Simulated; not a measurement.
C2HF2Sn at 11 levels of theory: results, times and hardware

C2HF2Sn (SMILES C#[C][Sn]([F])[F]) has 6 atoms, and is taken here as neutral and with spin multiplicity 2. A run at the CCSD(T)/def2-TZVPP level (188 basis functions) took 6.0 min, on 4 threads of an Arm Neoverse V1. Every run below took under ten minutes.

Neighbour distances: Sn–F 1.91 Å, Sn–C 2.08 Å, C–C 1.21 Å, C–H 1.07 Å. Single points, computed with an electronic-structure code. Settings: unrestricted; core potential. Hardware for each run: 4 threads of an Arm Neoverse V1.

Method      Basis                       Energy (hartree)  Correlation energy (hartree)  Dipole (D)  Wall time  Notes
BLYP-D4     def2-TZVPP (188 functions)  −490.81647        –                             –           2.5 s
revPBE-D4   def2-TZVPP (188 functions)  −490.85910        –                             –           2.4 s
B97M-V      def2-TZVPP (188 functions)  −490.81685        –                             –           9.0 s
r²SCAN-D4   def2-TZVPP (188 functions)  −490.84309        –                             3.62        6.5 s      also forces
HSE06-D4    def2-TZVPP (188 functions)  −490.59226        –                             –           3.8 s
PBE0-D4     def2-TZVPP (188 functions)  −490.60605        –                             –           3.7 s
r²SCANh-D4  def2-TZVPP (188 functions)  −490.81355        –                             –           7.0 s
PBE-QIDH    def2-TZVPP (188 functions)  −490.36781        –                             –           7.5 s      8 frozen orbitals
MP2         def2-QZVPP (340 functions)  −490.03410        −1.37149                      –           24 s       8 frozen orbitals
RPA@PBE     def2-TZVPP (188 functions)  −490.19318        −1.62562                      –           7.5 s      8 frozen orbitals
CCSD(T)     def2-TZVPP (188 functions)  −489.77713        −1.13065                      –           6.0 min    8 frozen orbitals

No ratio to BLYP-D4/def2-TZVPP is drawn for the higher levels, because of different settings or searches for a lower state.

The CCSD(T)/def2-TZVPP run was launched with:
    dft run in.yaml --threads 4 --pin off --events-out ev --progress --plain --max-ram 10444MiB

Times are wall-clock times, each measured once on a shared host, where other jobs can slow it. The times of the program are those of a development build of December 2026. Unless noted, its times include a search for a lower state from other starts. The results hold for the settings shown, and need not be converged.
